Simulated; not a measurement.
Timings for B2H2: PBE, full CI and more

B2H2 has 4 atoms, and is taken here as neutral and with spin multiplicity 1. A run at the full CI/cc-pVDZ level (38 basis functions) took 49 s, on one NVIDIA H100 GPU and 5 threads of an AMD EPYC 7R13 (Zen 3).

Neighbour distances: B–H 1.18 Å. No bond of normal length joins BH and BH, which come within 2.82 Å. The geometry need not be a minimum. Single points, run with an electronic-structure code.

Method               Basis                   Energy (hartree)  Correlation energy (hartree)  Wall time  Hardware                                            Notes
LDA                  cc-pVTZ (88 functions)  −49.93970         –                             5.0 s      1 thread, AMD EPYC 7R13 (Zen 3)                     unrestricted
PBE                  cc-pVTZ (88 functions)  −50.46975         –                             9.5 s      1 thread, AMD EPYC 7R13 (Zen 3)                     unrestricted
r²SCAN               cc-pVTZ (88 functions)  −50.52768         –                             18 s       1 thread, AMD EPYC 7R13 (Zen 3)                     unrestricted; also forces
HF                   cc-pVTZ (88 functions)  −50.25426         –                             1.8 s      1 thread, AMD EPYC 7R13 (Zen 3)                     unrestricted
B3LYP                cc-pVTZ (88 functions)  −50.57992         –                             4.4 s      1 thread, AMD EPYC 7R13 (Zen 3)                     unrestricted
PBE0                 cc-pVTZ (88 functions)  −50.48398         –                             3.6 s      1 thread, AMD EPYC 7R13 (Zen 3)                     unrestricted; also forces
ωB97M-V              cc-pVTZ (88 functions)  −50.52453         –                             11 s       1 thread, AMD EPYC 7R13 (Zen 3)                     unrestricted; also forces
B2PLYP               cc-pVTZ (88 functions)  −50.50707         –                             6.5 s      1 thread, AMD EPYC 7R13 (Zen 3)                     2 frozen orbitals; unrestricted
RPA@PBE              cc-pVTZ (88 functions)  −50.55820         −0.33481                      9.5 s      1 thread, AMD EPYC 7R13 (Zen 3)                     2 frozen orbitals; unrestricted
FIC-NEVPT4(SD)(2,4)  6-31G (22 functions)    −50.29753         –                             0.94 s     1 thread, Intel Xeon Platinum 8375C (Ice Lake)      frozen core
CCSD(T)              cc-pVTZ (88 functions)  −50.42850         −0.21966                      7.5 s      1 thread, AMD EPYC 7R13 (Zen 3)                     2 frozen orbitals; also forces
CCSDT(Q)             cc-pVTZ (88 functions)  −50.43086         −0.22202                      6.0 s      1 × NVIDIA H100 + 2 threads, AMD EPYC 7R13 (Zen 3)  2 frozen orbitals
CCSDTQ               cc-pVDZ (38 functions)  −50.39590         −0.19748                      4.2 s      1 × NVIDIA H100 + 5 threads, AMD EPYC 7R13 (Zen 3)  2 frozen orbitals
full CI              cc-pVDZ (38 functions)  −50.39589         –                             49 s       1 × NVIDIA H100 + 5 threads, AMD EPYC 7R13 (Zen 3)  2 frozen orbitals

No ratio to PBE/cc-pVTZ is drawn for the higher levels, because of different hardware or settings or searches for a lower state. ⟨S²⟩ of the unrestricted determinant reaches 1.33, against 0.00 for a pure spin state. CCSDT(Q)/cc-pVTZ lies 2.36 millihartree below CCSD(T)/cc-pVTZ.

Another geometry was used too. Neighbour distances: B–B 1.53 Å, B–H 1.18 Å. The geometry need not be a minimum. Single points, run with an electronic-structure code. Settings: unrestricted.

Method  Basis                   Energy (hartree)  Correlation energy (hartree)  Wall time  Hardware                                        Notes
PBE     cc-pVTZ (88 functions)  −50.67655         –                             4.0 s      1 thread, AMD EPYC 7R13 (Zen 3)
MP2     6-31G (22 functions)    −50.46856         −0.08394                      0.36 s     1 thread, Intel Xeon Platinum 8375C (Ice Lake)  no frozen orbitals

No ratio is drawn from the two times, since the runs differ in hardware and settings. ⟨S²⟩ of the unrestricted determinant reaches 1.01, against 0.00 for a pure spin state.

The full CI/cc-pVDZ run was launched with:
    dft run in.yaml --threads 5 --pin off --events-out ev --progress --plain --max-ram 130560MiB --backend cuda --devices 0, --max-vram 75GiB

Each time is the wall time of a single run on a shared host, where other jobs can slow it. Other jobs may have used the GPU too. The times of the program are those of a development build of December 2026. Unless noted, its times include a search for a lower state from other starts. Results belong to these settings; their convergence is not shown here.
